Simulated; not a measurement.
# How long does r²SCAN take for NdAuBi2?

The system is a crystal of composition NdAuBi2. A run at the r²SCAN level (8 atoms, 5×5×2 k mesh) finished in 66 s, on 2 threads of an Arm Neoverse V2.

Cell: 8 atoms, space group P4/nmm, edges of 4.602, 4.602 and 9.859 Å, angles of 90°, 26.10 Å³ per atom. Single points with forces and stress, run with an electronic-structure code. Settings: no spin polarisation. Hardware for each run: 2 threads of an Arm Neoverse V2.

| Method | Basis | k mesh | Gap (eV) | Pressure (GPa) | Largest force (eV/Å) | Wall time |
| --- | --- | --- | --- | --- | --- | --- |
| PBE | PAW, 420 eV | 5×5×3 | none | 2.5 | 0.718 | 6.4 s |
| r²SCAN | PAW, 500 eV | 5×5×2 | none | 1.7 | 0.399 | 66 s |

No ratio is drawn from the two times, since the runs differ in settings.

The r²SCAN run was launched with `dft run input.yaml --threads 2 --pin off --max-ram 5120MiB --backend cpu --events-out ev --progress --plain --runs-dir out`.

Times are wall-clock times, each measured once on a host shared with other jobs, which makes it rough. The program was a development build of December 2026, and later builds may differ in speed. The results hold for the settings shown, and need not be converged.
